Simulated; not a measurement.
# How long does r²SCAN take for CH3BClLi?

CH3BClLi has 7 atoms, and is taken here as neutral and with spin multiplicity 1. A run at the r²SCAN-D4/def2-SVP level (70 basis functions) finished in 1.4 s, on 2 threads of an Arm Neoverse V1. Every run below took under ten seconds.

Neighbour distances include: C–Cl 1.80 Å, Li–Cl 2.20 Å, B–C 1.44 Å, Li–C 2.17 Å. Single points, run with an electronic-structure code. Hardware for each run: 2 threads of an Arm Neoverse V1.
- r²SCAN-D4 (def2-SVP, 70 functions; no search from other starts): 1.4 s; energy −532.20791 hartree
- HF (STO-3G, 27 functions): 0.10 s; energy −525.42505 hartree

No ratio is drawn from the two times, since the runs differ in settings.

The r²SCAN-D4/def2-SVP run was launched with `dft run input.yaml --threads 2 --pin off --max-ram 4350MiB --events-out events.jsonl --progress --plain --runs-dir runs`.

Each time is the wall time of a single run on a host shared with other jobs, which makes it rough. The times of the program are those of a development build of December 2026. Unless noted, its times include a search for a lower state from other starts. Results belong to these settings; their convergence is not shown here.
